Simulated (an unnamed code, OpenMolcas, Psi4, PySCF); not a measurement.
What PBE and CCSD(T) cost for NO2

NO2 (SMILES O=N[O-]) has 3 atoms, and is taken here with a charge of −1 and with spin multiplicity 3, which need not be its ground state. A run at the CCSD(T)/def2-TZVPPD level (117 basis functions) needed 2.2 min in the unnamed code, on 1 thread of an Intel Xeon Platinum 8259CL (Cascade Lake).

Neighbour distances: N–O 1.25 Å. Single points, computed with the unnamed code. Settings: unrestricted.

Method    Basis                        Energy (hartree)  Correlation energy (hartree)  Wall time  Hardware                                             Notes
PBE       def2-TZVPPD (117 functions)  −204.96345        –                             60 s       1 thread, Intel Xeon Platinum 8259CL (Cascade Lake)
revPBE    def2-TZVPPD (117 functions)  −205.11272        –                             62 s       1 thread, Intel Xeon Platinum 8259CL (Cascade Lake)
r²SCAN    def2-TZVPPD (117 functions)  −205.06406        –                             68 s       1 thread, Intel Xeon Platinum 8259CL (Cascade Lake)
HF        def2-TZVPPD (117 functions)  −204.10881        –                             29 s       1 thread, Intel Xeon Platinum 8259CL (Cascade Lake)
B3LYP     def2-TZVPPD (117 functions)  −205.16049        –                             32 s       1 thread, Intel Xeon Platinum 8259CL (Cascade Lake)
HSE06     def2-TZVPPD (117 functions)  −204.93246        –                             38 s       1 thread, Intel Xeon Platinum 8259CL (Cascade Lake)
PBE0      def2-TZVPPD (117 functions)  −204.94132        –                             50 s       1 thread, Intel Xeon Platinum 8259CL (Cascade Lake)
B2PLYP    def2-TZVPPD (117 functions)  −205.02390        –                             85 s       1 thread, Intel Xeon Platinum 8259CL (Cascade Lake)  3 frozen orbitals
MP2       def2-TZVPPD (117 functions)  −204.75767        −0.64886                      26 s       1 thread, Intel Xeon Platinum 8259CL (Cascade Lake)  3 frozen orbitals
RPA@PBE   def2-TZVPPD (117 functions)  −205.06197        −1.00333                      94 s       1 thread, Intel Xeon Platinum 8259CL (Cascade Lake)  3 frozen orbitals
CCSD(T)   def2-TZVPPD (117 functions)  −204.79122        −0.68241                      2.2 min    1 thread, Intel Xeon Platinum 8259CL (Cascade Lake)  3 frozen orbitals
CCSDT     STO-3G (15 functions)        −201.24650        −0.12804                      0.87 s     1 thread, Arm Neoverse V1                            3 frozen orbitals
CCSDT(Q)  STO-3G (15 functions)        −201.24699        −0.12853                      1.5 s      1 thread, Arm Neoverse V1                            3 frozen orbitals
CCSDTQ    STO-3G (15 functions)        −201.24668        −0.12822                      75 s       1 thread, Arm Neoverse V1                            3 frozen orbitals
full CI   STO-3G (15 functions)        −201.24667        –                             1.3 s      1 thread, Arm Neoverse V1                            3 frozen orbitals

No ratio to PBE/def2-TZVPPD is drawn for the higher levels, because of different hardware or settings or searches for a lower state. The highest filled level lies above zero in at least one run, where the extra charge is then held only by the finite basis. MP2/def2-TZVPPD gives 95 % of the correlation energy of CCSD(T)/def2-TZVPPD. The T1 diagnostic reaches 0.094, so coupled cluster is less dependable here than usual.

The geometry is the same as above. Single points, run with Psi4 1.11. Settings: def2-TZVPPD (117 functions); unrestricted.

Method  Energy (hartree)  Correlation energy (hartree)  Notes
PBE     −204.96345        –                             also forces
r²SCAN  −205.06406        –                             also forces
HF      −204.10881        –                             also forces
PBE0    −204.94132        –                             also forces
B2PLYP  −205.02391        –                             3 frozen orbitals; density fitting for correlation
MP2     −204.75767        −0.64886                      3 frozen orbitals
MP3     −204.74919        −0.64038                      3 frozen orbitals
CCSD    −204.76072        −0.65191                      3 frozen orbitals

The highest filled level lies above zero in at least one run, where the extra charge is then held only by the finite basis. MP2 gives 100 % of the correlation energy of CCSD.

The geometry is the same as above. Single points, run with PySCF 2.14.0. Settings: def2-TZVPPD (117 functions); unrestricted. Hardware for each run: 1 thread of an Arm Neoverse V1.

Method  Energy (hartree)  Notes
BLYP    −205.14872
r²SCAN  −205.06406
PBE0    −204.94132
B2PLYP  −205.02390        3 frozen orbitals

The highest filled level lies above zero in at least one run, where the extra charge is then held only by the finite basis.

The geometry is the same as above. Single points, run with OpenMolcas 26.06.

Method  Basis                        Energy (hartree)  Notes
PBE     def2-TZVPPD (117 functions)  −204.96345        unrestricted
r²SCAN  def2-TZVPPD (117 functions)  −205.06405        unrestricted
HF      def2-TZVPPD (117 functions)  −204.10881        unrestricted
B3LYP   def2-TZVPPD (117 functions)  −205.16049        unrestricted
CCSD    STO-3G (15 functions)        −201.23796        3 frozen orbitals; restricted open-shell

The highest filled level lies above zero in at least one run, where the extra charge is then held only by the finite basis.

The CCSD(T)/def2-TZVPPD run was launched with:
    dft run input.yaml --threads 1 --pin off --max-ram 3480MiB --events-out events.jsonl --progress --plain --runs-dir runs

Each time is the wall time of a single run on a shared host, where other jobs can slow it. The unnamed code was a development build of December 2026, and later builds may differ in speed. Unless noted, its times include a search for a lower state from other starts. The results hold for the settings shown, and need not be converged.
